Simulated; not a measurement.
# CHLiS2 at 3 levels of theory: results, times and hardware

CHLiS2 has 5 atoms, and is taken here as neutral and with spin multiplicity 1. A run at the CCSD(T)/def2-TZVPP level (148 basis functions) needed 11 s, on 1 thread of an Arm Neoverse V2. Every run below took under a minute.

Neighbour distances: C–S 1.70 Å, Li–S 2.32 Å, Li–C 2.48 Å, C–H 1.09 Å. Single points, computed with an electronic-structure code. Each one ran with 1 thread of an Arm Neoverse V2.

| Method | Basis | Energy (hartree) | Correlation energy (hartree) | HOMO–LUMO gap (eV) | Dipole (D) | Wall time | Notes |
| --- | --- | --- | --- | --- | --- | --- | --- |
| PBE0 | def2-TZVPD (155 functions) | −842.36464 | – | 4.68 | 3.90 | 5.4 s | also forces |
| CCSD(T) | def2-TZVPP (148 functions) | −841.65794 | −0.60817 | – | – | 11 s | 11 frozen orbitals |

No ratio is drawn from the two times, since the runs differ in settings.

Another geometry was used too. Neighbour distances: C–S 1.66 Å, Li–S 2.34 Å, Li–C 2.55 Å, C–H 1.09 Å. Single point, run with an electronic-structure code. Settings: def2-SVP (64 functions); no search from other starts. r²SCAN-D4 took 2.1 s on 1 thread of an Arm Neoverse V2. Result: energy −842.30827 hartree.

The CCSD(T)/def2-TZVPP run was launched with `dft run input.yaml --threads 1 --pin off --max-ram 2610MiB --events-out events.jsonl --progress --plain --runs-dir runs`.

Each time is the wall time of a single run on a shared host, where other jobs can slow it. The program was a development build of December 2026, and later builds may differ in speed. Unless noted, its times include a search for a lower state from other starts. Results belong to these settings; their convergence is not shown here.
